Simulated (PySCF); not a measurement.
# How long does PBE0 take for OsH2O4?

OsH2O4 has 7 atoms, and is taken here as neutral and with spin multiplicity 3, which need not be its ground state. A run at the PBE0 level (98 basis functions) finished in 6.6 s in PySCF, on 2 threads of an Arm Neoverse V2, building on an earlier run.

Neighbour distances: Os–O 1.72 to 2.31 Å, O–H 0.98 Å. Single points with forces, computed with PySCF 2.14.0. Settings: Os def2-SVP with ECP60, O def2-SVP, H def2-SVP (98 functions); unrestricted; density fitting; started from an earlier run. Hardware for each run: 2 threads of an Arm Neoverse V2.
- BP86: 5.3 s; energy −392.70562 hartree, dipole 5.98 D
- PBE0: 6.6 s; energy −392.18504 hartree, dipole 6.25 D
- TPSSh: 10 s; energy −392.51345 hartree, dipole 6.16 D
- ωB97X: 8.6 s; energy −392.43023 hartree, dipole 6.36 D

No ratio to BP86 is drawn for PBE0, TPSSh or ωB97X, because of a start from an earlier run.

The PBE0 run was launched with `OMP_NUM_THREADS=2 python run.py`.

Each time is the wall time of a single run on a host shared with other jobs, which makes it rough. Results belong to these settings; their convergence is not shown here.
